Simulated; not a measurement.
# C4H3F at 11 levels of theory: results, times and hardware

C4H3F (SMILES C#CC=CF) has 8 atoms, and is taken here as neutral and with spin multiplicity 1. A run at the CCSD(T)/def2-TZVPP level (197 basis functions) took 71 s, on 2 threads of an Arm Neoverse V2. Every run below took under five minutes.

Neighbour distances: C–F 1.33 Å, C–C 1.20 to 1.41 Å, C–H 1.06 to 1.09 Å. Single points, computed with an electronic-structure code. Each run used 2 threads of an Arm Neoverse V2.

| Method | Basis | Energy (hartree) | Correlation energy (hartree) | HOMO–LUMO gap (eV) | Dipole (D) | Wall time | Notes |
| --- | --- | --- | --- | --- | --- | --- | --- |
| LDA | def2-TZVPP (197 functions) | −252.00979 | – | 4.15 | – | 0.95 s |  |
| revPBE-D4 | def2-TZVPP (197 functions) | −254.01849 | – | 4.21 | – | 1.6 s |  |
| B97M-V | def2-TZVPP (197 functions) | −254.04393 | – | 4.64 | – | 7.0 s |  |
| r²SCAN-D4 | def2-TZVPP (197 functions) | −253.93970 | – | 4.55 | 0.68 | 3.8 s | also forces |
| CAM-B3LYP-D4 | def2-TZVPP (197 functions) | −253.96914 | – | 8.62 | – | 2.5 s |  |
| HSE06-D4 | def2-TZVPP (197 functions) | −253.77791 | – | 5.46 | – | 2.4 s |  |
| PBE0-D4 | def2-TZVPP (197 functions) | −253.79078 | – | 6.24 | – | 2.1 s |  |
| B2PLYP | def2-TZVPP (197 functions) | −253.88768 | – | – | – | 4.8 s | 5 frozen orbitals |
| MP2 | def2-QZVPP (375 functions) | −253.59642 | −0.92252 | – | – | 17 s | 5 frozen orbitals |
| RPA@PBE | def2-TZVPP (197 functions) | −253.95804 | −1.34620 | – | – | 4.1 s | 5 frozen orbitals |
| CCSD(T) | def2-TZVPP (197 functions) | −253.58156 | −0.91837 | – | – | 71 s | 5 frozen orbitals |

With matching settings and hardware, B2PLYP/def2-TZVPP took about 3.1 times as long as revPBE-D4/def2-TZVPP, RPA@PBE/def2-TZVPP about 2.7 times and CCSD(T)/def2-TZVPP about 45 times. No ratio to revPBE-D4/def2-TZVPP is drawn for r²SCAN-D4/def2-TZVPP or MP2/def2-QZVPP, since the runs differ in settings.

The CCSD(T)/def2-TZVPP run was launched with `dft run in.yaml --threads 2 --pin off --events-out ev --progress --plain --max-ram 4352MiB`.

Each time is the wall time of a single run on a host shared with other jobs, which makes it rough. The times of the program are those of a development build of December 2026. Unless noted, its times include a search for a lower state from other starts. Results belong to these settings; their convergence is not shown here.
